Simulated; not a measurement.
# C2H2AlFTe at 2 levels of theory: results, times and hardware

C2H2AlFTe (SMILES [F][Al]1[CH]=C[Te]1) has 7 atoms, and is taken here as neutral and with spin multiplicity 1. A run at the r²SCAN-D4/def2-SVP level (96 basis functions) took 8.4 s, on 1 thread of an AMD EPYC (Zen 3). Every run below took under ten seconds.

Neighbour distances include: Al–Te 2.54 Å, C–Te 2.13 Å, Al–F 1.65 Å, Al–C 1.97 Å. Single points, computed with an electronic-structure code. Each one ran with 1 thread of an AMD EPYC (Zen 3).

| Method | Basis | Energy (hartree) | Wall time | Notes |
| --- | --- | --- | --- | --- |
| r²SCAN-D4 | def2-SVP (96 functions) | −687.54711 | 8.4 s | no search from other starts; core potential |
| HF | STO-3G (53 functions) | −6960.19036 | 2.6 s |  |

No cost ratio is given, since the runs differ in settings. A busy host probably lengthened the run of HF/STO-3G.

The r²SCAN-D4/def2-SVP run was launched with `dft run input.yaml --threads 1 --pin off --max-ram 2610MiB --events-out events.jsonl --progress --plain --runs-dir runs`.

Times are wall-clock times, each measured once on a shared host, where other jobs can slow it. The program was a development build of December 2026, and later builds may differ in speed. Unless noted, its times include a search for a lower state from other starts. Results belong to these settings; their convergence is not shown here.
